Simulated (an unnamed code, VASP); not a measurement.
# The cost of calculations on Cr

The system is a crystal of composition Cr. A relaxation of cell and atoms at the B3LYP level (2 atoms, 6×6×3 k mesh) took 1.7 min in the unnamed code, on one NVIDIA H100 GPU and 2 threads of an AMD EPYC 7R13 (Zen 3).

Starting cell: 2 atoms, space group P6_3/mmc, edges of 2.714, 2.714 and 4.410 Å, angles of 90°, 90° and 120°, 14.07 Å³ per atom. Relaxations of cell and atoms, computed with the unnamed code. Settings: spin-polarised.

| Method | Basis | k mesh | Relaxed volume (Å³/atom) | Gap (eV) | Net moment (μB) | Wall time | Hardware | Notes |
| --- | --- | --- | --- | --- | --- | --- | --- | --- |
| PBE | PAW, 420 eV | 11×11×6 | 11.91 | none | 0.00 | 50 s | 2 threads, Intel Xeon at 2.5 GHz (Skylake/Cascade Lake) |  |
| RPBE | PAW, 420 eV | 11×11×6 | 12.17 | none | 0.00 | 53 s | 2 threads, Intel Xeon at 2.5 GHz (Skylake/Cascade Lake) |  |
| r²SCAN | PAW, 500 eV | 12×12×4 | 11.69 | none | 0.00 | 2.6 min | 1 thread, Arm Neoverse V1 | also populations |
| B3LYP | PAW, 420 eV | 6×6×3 | 12.19 | none | 2.76 | 1.7 min | 1 × NVIDIA H100 + 2 threads, AMD EPYC 7R13 (Zen 3) | also fields on a grid |
| HSE06 | PAW, 420 eV | 6×6×3 | 14.04 | none | 5.24 | 97 s | 1 × NVIDIA H100 + 2 threads, AMD EPYC 7R13 (Zen 3) | also fields on a grid |
| PBE0 | PAW, 420 eV | 6×6×3 | 11.88 | none | 2.87 | 95 s | 1 × NVIDIA H100 + 2 threads, AMD EPYC 7R13 (Zen 3) |  |

No ratio to PBE is drawn for the higher levels, since the runs differ in hardware and settings.

The cell is the same as at the start above. Single points with forces, stress and populations, computed with VASP 6.6.1. Settings: spin-polarised.

| Method | Basis | k mesh | Gap (eV) | Pressure (GPa) | Net moment (μB) |
| --- | --- | --- | --- | --- | --- |
| PBE | PAW (Cr_pv), 400 eV | 11×11×6 | none | −12.2 | 0.00 |
| r²SCAN | PAW (Cr_pv), 550 eV | 6×6×4 | none | −15.0 | 4.11 |
| HSE06 | PAW (Cr_pv), 400 eV | 6×6×3 | none | −1.5 | 5.24 |

Each step of the HSE06 (VASP) run was launched with `mpirun -np 1 vasp_std > vasp.out`.

Times are wall-clock times, each measured once on a host shared with other jobs, which makes it rough. Other jobs may have used the GPU too. The unnamed code was a development build of December 2026, and later builds may differ in speed. With spin, its times can include a search for a lower state. The 6×6×3 mesh is coarse, and a denser one would cost more. Some runs may not have reached the lowest state. Results belong to these settings; their convergence is not shown here.
